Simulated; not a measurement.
# CH7BO2Si: results and run times by method

CH7BO2Si (SMILES B[SiH](O)OC) has 12 atoms, and is taken here as neutral and with spin multiplicity 1. A run at the CCSD(T)/def2-TZVPP level (264 basis functions) finished in 51 s, on 4 threads of an Intel Xeon 6975P-C (Granite Rapids). Every run below took under a minute.

Neighbour distances include: Si–O 1.64 to 1.65 Å, B–Si 2.01 Å, C–O 1.41 Å, Si–H 1.49 Å. Single points, computed with an electronic-structure code. Hardware for each run: 4 threads of an Intel Xeon 6975P-C (Granite Rapids).

| Method | Basis | Energy (hartree) | Correlation energy (hartree) | HOMO–LUMO gap (eV) | Dipole (D) | Wall time | Notes |
| --- | --- | --- | --- | --- | --- | --- | --- |
| PBE-D4 | def2-TZVPP (264 functions) | −506.83611 | – | 3.25 | 0.96 | 2.0 s | also forces |
| r²SCAN-D4 | def2-TZVPP (264 functions) | −507.10492 | – | 3.89 | 0.95 | 2.5 s | also forces |
| B3LYP-D4 | def2-TZVPP (264 functions) | −507.29703 | – | 5.20 | 0.89 | 3.2 s | also forces |
| PBE0-D4 | def2-TZVPP (264 functions) | −506.88175 | – | 5.60 | – | 1.6 s |  |
| ωB97X-V | def2-TZVPP (264 functions) | −507.13773 | – | 10.25 | – | 4.2 s |  |
| B2PLYP | def2-TZVPP (264 functions) | −506.96802 | – | – | – | 3.3 s | 9 frozen orbitals |
| MP2 | def2-QZVPP (508 functions) | −506.39984 | −0.93464 | – | – | 17 s | 9 frozen orbitals |
| CCSD(T) | def2-TZVPP (264 functions) | −506.39101 | −0.94585 | – | – | 51 s | 9 frozen orbitals |

At the same numerical settings on the same kind of machine, r²SCAN-D4/def2-TZVPP took about 1.2 times as long as PBE-D4/def2-TZVPP, and B3LYP-D4/def2-TZVPP about 1.6 times. No ratio to PBE-D4/def2-TZVPP is drawn for the other higher levels, since the runs differ in settings.

The CCSD(T)/def2-TZVPP run was launched with `dft run in.yaml --threads 4 --pin off --events-out ev --progress --plain --max-ram 10444MiB`.

Each time is the wall time of a single run on a host shared with other jobs, which makes it rough. The times of the program are those of a development build of December 2026. Unless noted, its times include a search for a lower state from other starts. Results belong to these settings; their convergence is not shown here.
